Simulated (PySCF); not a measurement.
# C3H10P2Se: results and run times by method

C3H10P2Se (SMILES CP(C)(=[Se])CP) has 16 atoms, and is taken here as neutral and with spin multiplicity 1. A TDDFT calculation at the PBE0/def2-SVPD level (229 basis functions) needed 44 s in PySCF, on 1 thread of an Arm Neoverse V2.

Neighbour distances: P–Se 2.09 Å, C–P 1.83 to 1.87 Å, P–H 1.39 Å, C–H 1.09 Å. TDDFT calculation with polarisability, computed with PySCF 2.14.0 (with in-house routines). Settings: def2-SVPD (229 functions); density fitting. PBE0 (6 singlets and 2 triplets) took 44 s on 1 thread of an Arm Neoverse V2. Result: lowest singlet excitation 5.11 eV, HOMO–LUMO gap 6.03 eV.

Another geometry was used too. Neighbour distances: P–Se 2.10 Å, C–P 1.82 to 1.87 Å, P–H 1.42 to 1.43 Å, C–H 1.10 Å. TDDFT calculation with polarisability, computed with PySCF 2.14.0 (with in-house routines). Settings: def2-SVPD (229 functions); density fitting; continuum solvent, benzene. B3LYP (6 singlets) took 47 s on 1 thread of an Arm Neoverse V1. Result: lowest singlet excitation 4.99 eV, HOMO–LUMO gap 5.79 eV.

Each time is the wall time of a single run on a host shared with other jobs, which makes it rough. Results belong to these settings; their convergence is not shown here.
